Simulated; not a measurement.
What PBEsol and r²SCAN cost for Ba2Pb

The system is a periodic cell of composition Ba2Pb. A relaxation of cell and atoms at the r²SCAN+rVV10 level (3 atoms, 6×6×6 k mesh) took 37 s, on 2 threads of an AMD EPYC 7R43 (Zen 3). Every run below took under five minutes.

Starting cell: 3 atoms, edges of 5.904 Å, angles of 59.9°, 48.37 Å³ per atom. Relaxation of cell and atoms, computed with an electronic-structure code. Settings: plane waves to 500 eV with PAW; a 6×6×6 k mesh; no spin polarisation. r²SCAN+rVV10 took 37 s on 2 threads of an AMD EPYC 7R43 (Zen 3). Result: relaxed volume 49.77 Å³/atom, gap 0.23 eV.

Starting cell: 6 atoms, space group P1, edges of 9.094, 9.122 and 9.048 Å, angles of 37.5°, 38.1° and 37.5°, 41.98 Å³ per atom. Relaxation of cell and atoms, computed with an electronic-structure code. Settings: plane waves to 420 eV with PAW; a 4×4×4 k mesh; no spin polarisation. PBEsol took 61 s on 2 threads of an Arm Neoverse V2. Result: relaxed volume 42.17 Å³/atom, no gap.

The r²SCAN+rVV10 run was launched with:
    dft run input.yaml --threads 2 --pin off --max-ram 2211MiB --backend cpu --events-out ev --progress --plain --runs-dir out

Each time is the wall time of a single run on a host shared with other jobs, which makes it rough. The times of the program are those of a development build of December 2026. Gaps are read on the k mesh, which can miss the band edges. The results hold for the settings shown, and need not be converged.
